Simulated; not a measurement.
The cost of calculations on C4H10F2GeO2

C4H10F2GeO2 has 19 atoms, and is taken here with a charge of +1 and with spin multiplicity 2. A run at the PBE0-DH/x2c-TZVPPall level (436 basis functions) needed 30 s, on one NVIDIA H100 GPU and 4 threads of an AMD EPYC 7R13 (Zen 3). Every run below took under a minute.

Neighbour distances include: Ge–F 1.71 Å, Ge–O 1.74 Å, C–O 1.43 Å, C–C 1.51 Å. Single point with forces, computed with an electronic-structure code. Settings: x2c-TZVPPall (436 functions); unrestricted. PBE0-DH (17 frozen orbitals) took 30 s on one NVIDIA H100 GPU and 4 threads of an AMD EPYC 7R13 (Zen 3). Result: energy −2606.73055 hartree.

Another geometry was used too. Neighbour distances include: Ge–F 1.90 to 1.92 Å, Ge–O 1.66 to 2.01 Å, C–O 1.32 to 1.44 Å, C–C 1.43 to 1.49 Å. No bond of normal length joins C4H8F2GeO2, H and H, which come within 1.34 Å. The geometry need not be a minimum. Single point with forces, computed with an electronic-structure code. Settings: aug-cc-pVDZ (310 functions); unrestricted. ωB97 took 8.5 s on one NVIDIA H100 GPU and 4 threads of an AMD EPYC 7R13 (Zen 3). Result: energy −2585.01729 hartree.

The PBE0-DH/x2c-TZVPPall run was launched with:
    dft run in.yaml --threads 4 --pin off --events-out ev --progress --plain --max-ram 46080MiB --backend cuda --devices 0, --max-vram 37GiB

Each time is the wall time of a single run on a host shared with other jobs, which makes it rough. Other jobs may have used the GPU too. The times of the program are those of a development build of December 2026. Unless noted, its times include a search for a lower state from other starts. Results belong to these settings; their convergence is not shown here.
